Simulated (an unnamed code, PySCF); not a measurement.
# Timings for C5H2ClFO2: r²SCAN, CCSD(T) and more

C5H2ClFO2 (SMILES O=C(Cl)c1ccc(F)o1) has 11 atoms, and is taken here as neutral and with spin multiplicity 1. A run at the CCSD(T)/def2-SVP level (140 basis functions) finished in 35 s in the unnamed code, on 4 threads of an Arm Neoverse V1.

Neighbour distances include: C–Cl 1.79 Å, C–F 1.30 Å, C–O 1.19 to 1.37 Å, C–C 1.37 to 1.45 Å. Single points, run with the unnamed code. Hardware for each run: 4 threads of an Arm Neoverse V1.
- MP2 (def2-TZVPP, 318 functions; 13 frozen orbitals): 11 s; energy −900.98313 hartree, correlation energy −1.66224 hartree
- CCSD(T) (def2-SVP, 140 functions; 13 frozen orbitals): 35 s; energy −900.03386 hartree, correlation energy −1.39274 hartree

No ratio is drawn from the two times, since the runs differ in settings.

Another geometry was used too. Neighbour distances include: C–Cl 1.76 Å, C–F 1.32 Å, C–O 1.19 to 1.36 Å, C–C 1.37 to 1.44 Å. NMR calculation with field gradients, computed with PySCF 2.14.0 (with in-house routines). Settings: pcSseg-1 (170 functions); density fitting; PBE0. Result: mean C shielding 46.3 ppm, mean H shielding 24.81 ppm, HOMO–LUMO gap 5.42 eV.

Another geometry was used too. Neighbour distances include: C–Cl 1.77 Å, C–F 1.32 Å, C–O 1.19 to 1.36 Å, C–C 1.37 to 1.45 Å. Single point, run with the unnamed code. Settings: def2-SVP (140 functions); no search from other starts. r²SCAN-D4 took 1.9 s on 4 threads of an Arm Neoverse V1. Result: energy −901.48208 hartree.

The CCSD(T)/def2-SVP run was launched with `dft run input.yaml --threads 4 --pin off --max-ram 7830MiB --events-out events.jsonl --progress --plain --runs-dir runs`.

Times are wall-clock times, each measured once on a host shared with other jobs, which makes it rough. The unnamed code was a development build of December 2026, and later builds may differ in speed. Unless noted, its times include a search for a lower state from other starts. Results belong to these settings; their convergence is not shown here.
